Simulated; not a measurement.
# What HF and r²SCAN cost for ZrNH2Cl3

ZrNH2Cl3 has 7 atoms, and is taken here as neutral and with spin multiplicity 1. A run at the r²SCAN-D4/def2-SVP level (109 basis functions) finished in 2.6 s, on 2 threads of an Arm Neoverse V1. Every run below took under ten seconds.

Neighbour distances: Zr–Cl 2.30 to 2.59 Å, Zr–N 1.84 Å, Cl–H 1.28 Å, N–H 1.02 Å. Single points, computed with an electronic-structure code. Hardware for each run: 2 threads of an Arm Neoverse V1.

| Method | Basis | Energy (hartree) | HOMO–LUMO gap (eV) | Wall time | Notes |
| --- | --- | --- | --- | --- | --- |
| r²SCAN-D4 | def2-SVP (109 functions) | −1483.19077 | 2.51 | 2.6 s | no search from other starts; core potential |
| HF | STO-3G (61 functions) | −4922.07713 | – | 0.60 s |  |

No cost ratio is given, since the runs differ in settings.

The r²SCAN-D4/def2-SVP run was launched with `dft run input.yaml --threads 2 --pin off --max-ram 5220MiB --events-out events.jsonl --progress --plain --runs-dir runs`.

Each time is the wall time of a single run on a shared host, where other jobs can slow it. The program was a development build of December 2026, and later builds may differ in speed. Unless noted, its times include a search for a lower state from other starts. The results hold for the settings shown, and need not be converged.
